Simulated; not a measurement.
# Timings for C2H8GeS: HF and r²SCAN

C2H8GeS (SMILES CC[S][GeH3]) has 12 atoms, and is taken here as neutral and with spin multiplicity 1. A run at the r²SCAN-D4/def2-SVP level (118 basis functions) finished in 1.5 s, on 2 threads of an Intel Xeon Platinum 8488C (Sapphire Rapids).

Neighbour distances include: Ge–S 2.20 Å, C–S 1.84 Å, C–C 1.51 Å, Ge–H 1.49 to 1.51 Å. Single points, run with an electronic-structure code. Hardware for each run: 2 threads of an Intel Xeon Platinum 8488C (Sapphire Rapids).
- r²SCAN-D4 (def2-SVP, 118 functions; no search from other starts): 1.5 s; energy −2555.70234 hartree
- HF (STO-3G, 45 functions): 0.22 s; energy −2524.44329 hartree

No ratio is drawn from the two times, since the runs differ in settings.

The r²SCAN-D4/def2-SVP run was launched with `dft run input.yaml --threads 2 --pin off --max-ram 4350MiB --events-out events.jsonl --progress --plain --runs-dir runs`.

Times are wall-clock times, each measured once on a host shared with other jobs, which makes it rough. The program was a development build of December 2026, and later builds may differ in speed. Unless noted, its times include a search for a lower state from other starts. Results belong to these settings; their convergence is not shown here.
